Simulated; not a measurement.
# What PBE and HSE06 cost for Ga64HO96

The system is a supercell of composition Ga64HO96 with a charge of +1 per cell. A run at the HSE06 level (161 atoms, 1×1×1 k mesh) finished in 39 s, on one NVIDIA H100 GPU and 4 threads of an AMD EPYC 7R13 (Zen 3).

Cell: 161 atoms, edges of 12.456, 12.333 and 11.754 Å, angles of 90°, 103.7° and 90°, 10.90 Å³ per atom. Single points with forces, computed with an electronic-structure code. Settings: no spin polarisation. Each run used one NVIDIA H100 GPU and 4 threads of an AMD EPYC 7R13 (Zen 3).

| Method | Basis | k mesh | Gap (eV) | Largest force (eV/Å) | Wall time |
| --- | --- | --- | --- | --- | --- |
| PBE | PAW (an earlier set), 420 eV | 1×1×1 shifted | 2.81 | 0.022 | 8.5 s |
| r²SCAN | PAW (an earlier set), 500 eV | 1×1×1 | 2.63 | 0.427 | 6.4 s |
| HSE06 | PAW (an earlier set), 420 eV | 1×1×1 | 3.77 | 0.623 | 39 s |

No ratio to PBE is drawn for r²SCAN or HSE06, since the runs differ in settings.

Each time is the wall time of a single run on a host shared with other jobs, which makes it rough. Other jobs may have used the GPU too. The times of the program are those of a development build of December 2026. Gaps lie between the cell's highest filled and lowest empty level on the k mesh. The results hold for the settings shown, and need not be converged.
